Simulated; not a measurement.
The cost of calculations on C2H7O3Sc

C2H7O3Sc (SMILES C[O][Sc]([OH])[O]C) has 13 atoms, and is taken here as neutral and with spin multiplicity 1. A run at the CCSD(T)/def2-SVP level (136 basis functions) needed 26 s, on 4 threads of an Arm Neoverse V2. Every run below took under a minute.

Neighbour distances: Sc–O 1.87 to 1.88 Å, C–O 1.38 Å, O–H 0.95 Å, C–H 1.10 Å. Single points, computed with an electronic-structure code. Each run used 4 threads of an Arm Neoverse V2.

Method      Basis                       Energy (hartree)  Correlation energy (hartree)  HOMO–LUMO gap (eV)  Dipole (D)  Wall time  Notes
LDA         def2-TZVPP (317 functions)  −1062.80803       –                             3.55                –           2.0 s
BLYP-D4     def2-TZVPP (317 functions)  −1067.07335       –                             3.49                –           3.3 s
B97M-V      def2-TZVPP (317 functions)  −1066.84400       –                             4.12                –           18 s
r²SCAN-D4   def2-TZVPP (317 functions)  −1066.91968       –                             4.23                0.09        8.0 s      also forces
HSE06-D4    def2-TZVPP (317 functions)  −1066.55911       –                             5.22                –           6.0 s
PBE0-D4     def2-TZVPP (317 functions)  −1066.58306       –                             6.00                –           5.5 s
r²SCAN0-D4  def2-TZVPP (317 functions)  −1066.85771       –                             6.44                –           9.0 s
B2PLYP      def2-TZVPP (317 functions)  −1066.73476       –                             –                   –           11 s       10 frozen orbitals
MP2         def2-TZVPP (317 functions)  −1065.84878       −1.36994                      –                   –           6.5 s      10 frozen orbitals
RPA@PBE     def2-TZVPP (317 functions)  −1066.53300       −2.16248                      –                   –           13 s       10 frozen orbitals
CCSD(T)     def2-SVP (136 functions)    −1065.15958       −1.14526                      –                   –           26 s       10 frozen orbitals

With matching settings and hardware, B2PLYP/def2-TZVPP took about 5.4 times as long as LDA/def2-TZVPP, MP2/def2-TZVPP about 3.3 times and RPA@PBE/def2-TZVPP about 6.6 times. No ratio to LDA/def2-TZVPP is drawn for r²SCAN-D4/def2-TZVPP or CCSD(T)/def2-SVP, since the runs differ in settings.

The CCSD(T)/def2-SVP run was launched with:
    dft run in.yaml --threads 4 --pin off --events-out ev --progress --plain --max-ram 11315MiB

Each time is the wall time of a single run on a shared host, where other jobs can slow it. The program was a development build of December 2026, and later builds may differ in speed. Unless noted, its times include a search for a lower state from other starts. The results hold for the settings shown, and need not be converged.
